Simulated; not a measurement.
# GeSiNCl at 3 levels of theory: results, times and hardware

GeSiNCl has 4 atoms, and is taken here as neutral and with spin multiplicity 1. A run at the CCSD(T)/def2-TZVPP level (163 basis functions) needed 43 s, on 2 threads of an Arm Neoverse V2. Every run below took under a minute.

Neighbour distances: Ge–Cl 2.22 Å, Ge–N 1.83 Å, Si–N 1.59 Å. Single points, computed with an electronic-structure code. Each run used 2 threads of an Arm Neoverse V2.

| Method | Basis | Energy (hartree) | Correlation energy (hartree) | HOMO–LUMO gap (eV) | Dipole (D) | Wall time | Notes |
| --- | --- | --- | --- | --- | --- | --- | --- |
| PBE0 | def2-TZVPD (180 functions) | −2880.93874 | – | 4.43 | 3.44 | 6.9 s | also forces |
| CCSD(T) | def2-TZVPP (163 functions) | −2879.10015 | −0.76111 | – | – | 43 s | 20 frozen orbitals |

No ratio is drawn from the two times, since the runs differ in settings.

Another geometry was used too. Neighbour distances: Ge–Cl 2.22 Å, Ge–N 1.79 Å, Si–N 1.61 Å. Single point, run with an electronic-structure code. Settings: def2-SVP (82 functions); no search from other starts. r²SCAN-D4 took 1.6 s on 2 threads of an Arm Neoverse V2. Result: energy −2880.85773 hartree, HOMO–LUMO gap 2.81 eV.

The CCSD(T)/def2-TZVPP run was launched with `dft run input.yaml --threads 2 --pin off --max-ram 4350MiB --events-out events.jsonl --progress --plain --runs-dir runs`.

Times are wall-clock times, each measured once on a host shared with other jobs, which makes it rough. The times of the program are those of a development build of December 2026. Unless noted, its times include a search for a lower state from other starts. Results belong to these settings; their convergence is not shown here.
